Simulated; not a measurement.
# How long does PBE0 take for CH9NO2Si?

CH9NO2Si has 14 atoms, and is taken here as neutral and with spin multiplicity 1. A geometry optimisation at the PBE0-D4/6-31G* level (97 basis functions) took 48 s, on 2 threads of an Arm Neoverse N1. Every run below took under a minute.

Neighbour distances at the start include: Si–O 1.66 Å, Si–N 1.79 Å, C–O 1.41 Å, Si–H 1.47 to 1.49 Å. No bond of normal length joins CH7NOSi and H2O, which come within 2.31 Å. Geometry optimisation, computed with an electronic-structure code. Settings: 6-31G* (97 functions). PBE0-D4 took 48 s on 2 threads of an Arm Neoverse N1. Result: energy −537.83736 hartree, dipole 4.28 D.

Neighbour distances at the start include: Si–O 1.77 Å, Si–N 1.77 Å, C–O 1.46 Å, Si–H 1.50 to 1.51 Å. No bond of normal length joins CH7NOSi and H2O, which come within 2.26 Å. Geometry optimisation, computed with an electronic-structure code. Settings: 6-31G (67 functions). PBE-D4 took 30 s on 1 thread of an Intel Xeon Platinum 8488C (Sapphire Rapids). Result: energy −537.68541 hartree, dipole 3.74 D.

The PBE0-D4/6-31G* run was launched with `dft run input.yaml --threads 2 --pin off --max-ram 3072MiB --backend cpu --events-out ev --progress --plain --runs-dir out`.

Times are wall-clock times, each measured once on a host shared with other jobs, which makes it rough. The program was a development build of December 2026, and later builds may differ in speed. Unless noted, its times include a search for a lower state from other starts. Results belong to these settings; their convergence is not shown here.
